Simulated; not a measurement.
# Timings for C4H3NO2: r²SCAN, CCSD(T) and more

C4H3NO2 (SMILES O=c1cncco1) has 10 atoms, and is taken here as neutral and with spin multiplicity 1. A run at the CCSD(T)/def2-SVP level (113 basis functions) took 14 s, on 2 threads of an Intel Xeon at 2.7 GHz. Every run below took under a minute.

Neighbour distances: C–O 1.19 to 1.39 Å, C–N 1.29 to 1.37 Å, C–C 1.35 to 1.47 Å, C–H 1.09 to 1.10 Å. Single points, run with an electronic-structure code. Each one ran with 2 threads of an Intel Xeon at 2.7 GHz.
- MP2 (def2-TZVPP, 259 functions; 7 frozen orbitals): 10 s; energy −358.76564 hartree, correlation energy −1.26719 hartree
- CCSD(T) (def2-SVP, 113 functions; 7 frozen orbitals): 14 s; energy −358.17325 hartree, correlation energy −1.09372 hartree

No ratio is drawn from the two times, since the runs differ in settings.

Another geometry was used too. Neighbour distances: C–O 1.20 to 1.38 Å, C–N 1.28 to 1.36 Å, C–C 1.35 to 1.46 Å, C–H 1.08 Å. Single point, run with an electronic-structure code. Settings: def2-SVP (113 functions); no search from other starts. r²SCAN-D4 took 2.1 s on 2 threads of an Intel Xeon at 2.7 GHz. Result: energy −358.94053 hartree.

The CCSD(T)/def2-SVP run was launched with `dft run input.yaml --threads 2 --pin off --max-ram 4350MiB --events-out events.jsonl --progress --plain --runs-dir runs`.

Times are wall-clock times, each measured once on a shared host, where other jobs can slow it. The times of the program are those of a development build of December 2026. Unless noted, its times include a search for a lower state from other starts. Results belong to these settings; their convergence is not shown here.
